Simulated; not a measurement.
# How long does B3LYP take for WSi4?

WSi4 has 5 atoms, and is taken here as neutral and with spin multiplicity 5, which need not be its ground state. A run at the B3LYP-D4/def2-TZVP level (188 basis functions) needed 7.5 s, on 4 threads of an Arm Neoverse V2, building on an earlier run. Every run below took under a minute.

Neighbour distances: W–Si 2.56 to 2.66 Å, Si–Si 2.37 to 2.48 Å. Single points, run with an electronic-structure code. Settings: def2-TZVP (188 functions); unrestricted; no search from other starts; core potential; started from an earlier run. Each one ran with 4 threads of an Arm Neoverse V2.
- PBE-D4: 4.6 s; energy −1224.45773 hartree
- r²SCAN-D4: 14 s; energy −1224.90998 hartree
- B3LYP-D4: 7.5 s; energy −1225.05319 hartree
- PBE0-D4: 8.5 s; energy −1224.49009 hartree
- r²SCAN0-D4: 22 s; energy −1224.82785 hartree

No ratio to PBE-D4 is drawn for the higher levels, because of a start from an earlier run. ⟨S²⟩ of the unrestricted determinant reaches 6.17, against 6.00 for a pure spin state.

The B3LYP-D4 run was launched with `dft run in.yaml --threads 4 --pin off --events-out ev --progress --plain --max-ram 4787MiB`.

Times are wall-clock times, each measured once on a host shared with other jobs, which makes it rough. The times of the program are those of a development build of December 2026. The results hold for the settings shown, and need not be converged.
